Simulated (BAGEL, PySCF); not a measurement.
# C4H9Cl: results and run times by method

C4H9Cl has 14 atoms, and is taken here with a charge of +1 and with spin multiplicity 2. A run at the ωB97X-D3(BJ)/def2-TZVP level (215 basis functions) took 1.9 min in PySCF, on 1 thread of an Arm Neoverse V2. Every run below took under five minutes.

Neighbour distances: C–Cl 1.81 Å, C–C 1.51 to 1.52 Å, C–H 1.10 Å. Single point, computed with PySCF 2.14.0 (with in-house routines). Settings: def2-TZVP (215 functions); unrestricted; density fitting. ωB97X-D3(BJ) took 1.9 min on 1 thread of an Arm Neoverse V2. Result: energy −617.83411 hartree.

Another geometry was used too. Neighbour distances: C–Cl 1.81 Å, C–C 1.51 to 1.52 Å, C–H 1.09 to 1.10 Å. Single point, run with BAGEL 1.2.2. Settings: def2-TZVPPD (352 functions); restricted open-shell; density fitting with tzvpp-jkfit. HF took 1.9 min on 1 thread of an Intel Xeon at 2.3 GHz. Result: energy −615.92841 hartree.

Each time is the wall time of a single run on a host shared with other jobs, which makes it rough. The results hold for the settings shown, and need not be converged.
